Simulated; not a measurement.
# What PBE and r²SCAN cost for Pt16C2O2

The system is a slab of composition Pt16C2O2. A run at the r²SCAN level (20 atoms, 6×6×1 k mesh) finished in 35 s, on one NVIDIA H100 GPU and 2 threads of an AMD EPYC 7R13 (Zen 3). Every run below took under a minute.

Cell: 20 atoms, edges of 5.544, 5.544 and 23.290 Å, angles of 90°, 90° and 60°. Single points with forces, run with an electronic-structure code. Settings: a 6×6×1 k mesh; no spin polarisation. Each one ran with one NVIDIA H100 GPU and 2 threads of an AMD EPYC 7R13 (Zen 3).
- LDA (plane waves to 420 eV with PAW): 18 s; no gap, largest force 1.008 eV/Å
- PBE (plane waves to 420 eV with PAW): 26 s; no gap, largest force 0.641 eV/Å
- r²SCAN (plane waves to 500 eV with PAW): 35 s; no gap, largest force 1.033 eV/Å

No ratio to PBE is drawn for r²SCAN, since the runs differ in settings. The forces show that the atoms are well away from equilibrium.

Times are wall-clock times, each measured once on a shared host, where other jobs can slow it. Other jobs may have used the GPU too. The program was a development build of December 2026, and later builds may differ in speed. The results hold for the settings shown, and need not be converged.
